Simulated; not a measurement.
# C3H9B2FO at 3 levels of theory: results, times and hardware

C3H9B2FO (SMILES COB(F)B(C)C) has 16 atoms, and is taken here as neutral and with spin multiplicity 1. A run at the CCSD(T)/def2-SVP level (143 basis functions) needed 30 s, on 4 threads of an Arm Neoverse V1.

Neighbour distances include: C–O 1.42 Å, B–F 1.35 Å, B–O 1.35 Å, B–C 1.57 Å. Single points, computed with an electronic-structure code. Hardware for each run: 4 threads of an Arm Neoverse V1.
- MP2 (def2-TZVPP, 343 functions; 7 frozen orbitals): 7.5 s; energy −343.96004 hartree, correlation energy −1.19976 hartree
- CCSD(T) (def2-SVP, 143 functions; 7 frozen orbitals): 30 s; energy −343.41222 hartree, correlation energy −1.05091 hartree

No ratio is drawn from the two times, since the runs differ in settings.

Another geometry was used too. Neighbour distances include: C–O 1.41 Å, B–F 1.36 Å, B–O 1.33 Å, B–C 1.58 Å. Single point, computed with an electronic-structure code. Settings: def2-SVP (143 functions); no search from other starts. r²SCAN-D4 took 1.7 s on 4 threads of an Arm Neoverse V1. Result: energy −344.14895 hartree.

The CCSD(T)/def2-SVP run was launched with `dft run input.yaml --threads 4 --pin off --max-ram 7830MiB --events-out events.jsonl --progress --plain --runs-dir runs`.

Times are wall-clock times, each measured once on a shared host, where other jobs can slow it. The times of the program are those of a development build of December 2026. Unless noted, its times include a search for a lower state from other starts. The results hold for the settings shown, and need not be converged.
